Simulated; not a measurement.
# What PBEsol and HSE06 cost for InSi32C31H

The system is a supercell of composition InSi32C31H. A run at the HSE06 level (65 atoms, 1×1×1 shifted k mesh) took 16 s, on one NVIDIA GB300 GPU and 8 threads of an Arm Neoverse V2.

Cell: 65 atoms, edges of 8.714 Å, angles of 90°, 10.18 Å³ per atom. Single point with forces, populations and analysis of states, run with an electronic-structure code. Settings: plane waves to 420 eV with PAW; a 1×1×1 shifted k mesh; no spin polarisation; symmetry off. HSE06 took 16 s on one NVIDIA GB300 GPU and 8 threads of an Arm Neoverse V2. Result: largest force 0.377 eV/Å.

At one k point in this cell, the results of HSE06 may be off.

Starting cell: 65 atoms, edges of 8.714 Å, angles of 90°, 10.18 Å³ per atom. Its atoms' positions may differ from those above. Relaxation of the atoms, computed with an electronic-structure code. Further output: populations. Settings: plane waves to 420 eV with PAW; a 1×1×1 shifted k mesh; no spin polarisation; symmetry off. PBEsol took 14 s on one NVIDIA GB300 GPU and 8 threads of an Arm Neoverse V2. Result: gap 0.70 eV.

Times are wall-clock times, each measured once on a host shared with other jobs, which makes it rough. Other jobs may have used the GPU too. The times of the program are those of a development build of December 2026. Gaps lie between the cell's highest filled and lowest empty level on the k mesh. The 1×1×1 mesh is coarse, and a denser one would cost more. Results belong to these settings; their convergence is not shown here.
